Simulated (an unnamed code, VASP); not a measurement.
# What r²SCAN and PBE0 cost for Na3Ca2BiO6

The system is a periodic cell of composition Na3Ca2BiO6. A run at the PBE0 level (24 atoms, 2×2×2 k mesh) took 62 min in VASP, with 4 MPI ranks on an Intel Xeon Platinum 8488C (Sapphire Rapids).

Cell: 24 atoms, space group Fddd, edges of 11.062, 10.513 and 5.853 Å, angles of 79.5°, 69.1° and 31.3°, 13.34 Å³ per atom. Single points with forces and stress, run with VASP 6.6.1. Settings: a 2×2×2 k mesh.

| Method | Basis | Gap (eV) | Pressure (GPa) | Largest force (eV/Å) | Wall time | Hardware | Notes |
| --- | --- | --- | --- | --- | --- | --- | --- |
| r²SCAN+SOC | PAW (Bi_d, Ca_sv, Na_pv, O), 660 eV | – | 0.4 | 0.111 | 13 min | 1 × NVIDIA H100 + 4 MPI ranks, AMD EPYC 7R13 (Zen 3) | noncollinear spin; also populations |
| PBE0 | PAW (Bi_d, Ca_sv, Na_pv, O), 520 eV | 4.08 | −0.3 | 0.278 | 62 min | 4 MPI ranks, Intel Xeon Platinum 8488C (Sapphire Rapids) | PRECFOCK = Fast; no spin polarisation; also fields on a grid |

No ratio is drawn from the two times, since the runs differ in hardware and settings. The times of r²SCAN+SOC and PBE0 include a first step with PBE, which took 6.3 min and 2.0 min.

Starting cell: 24 atoms, space group Fddd, edges of 11.074, 10.522 and 5.865 Å, angles of 79.5°, 69.1° and 31.4°, 13.41 Å³ per atom. Relaxation of cell and atoms, run with the unnamed code. Settings: plane waves to 500 eV with PAW (an earlier set); a 4×4×4 k mesh; no spin polarisation; r²SCAN. Result: relaxed volume 13.34 Å³/atom, gap 2.29 eV.

Each step of the PBE0 run was launched with `mpirun -np 4 vasp_std > vasp.out`.

Each time is the wall time of a single run on a shared host, where other jobs can slow it. Other jobs may have used the GPU too. The unnamed code was a development build of December 2026. Gaps are read on the k mesh, which can miss the band edges. Results belong to these settings; their convergence is not shown here.
